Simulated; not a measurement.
# Timings for CrIn63P64: PBEsol and HSE06

The system is a supercell of composition CrIn63P64 with a charge of −1 per cell. A run at the HSE06 level (128 atoms, 1×1×1 shifted k mesh) needed 7.0 min, on one NVIDIA GB200 GPU and 8 threads of an Arm Neoverse V2. Every run below took under ten minutes.

Cell: 128 atoms, edges of 16.626 Å, angles of 60°, 25.39 Å³ per atom. Single point with forces, populations and analysis of states, run with an electronic-structure code. Settings: plane waves to 420 eV with PAW; a 1×1×1 shifted k mesh; spin-polarised; symmetry off. HSE06 took 7.0 min on one NVIDIA GB200 GPU and 8 threads of an Arm Neoverse V2. Result: largest force 0.885 eV/Å.

At one k point in this cell, the results of HSE06 may be off. The forces show that the atoms are well away from equilibrium.

Starting cell: 128 atoms, edges of 16.626 Å, angles of 60°, 25.39 Å³ per atom. Its atoms' positions may differ from those above. Relaxation of the atoms, run with an electronic-structure code. Further output: populations. Settings: plane waves to 420 eV with PAW; a 1×1×1 shifted k mesh; spin-polarised; symmetry off. PBEsol took 22 s on one NVIDIA GB200 GPU and 8 threads of an Arm Neoverse V2. Result: gap 0.12 eV, net moment 4.00 μB.

The HSE06 run was launched with `dft run in.yaml --threads 8 --pin off --max-ram 118750MiB --runs-dir r --events-out ev --progress --plain --backend cuda --devices 0, --max-vram 170GiB`.

Times are wall-clock times, each measured once on a host shared with other jobs, which makes it rough. Other jobs may have used the GPU too. The program was a development build of December 2026, and later builds may differ in speed. With spin, its times can include a search for a lower state. Gaps lie between the cell's highest filled and lowest empty level on the k mesh. The results hold for the settings shown, and need not be converged.
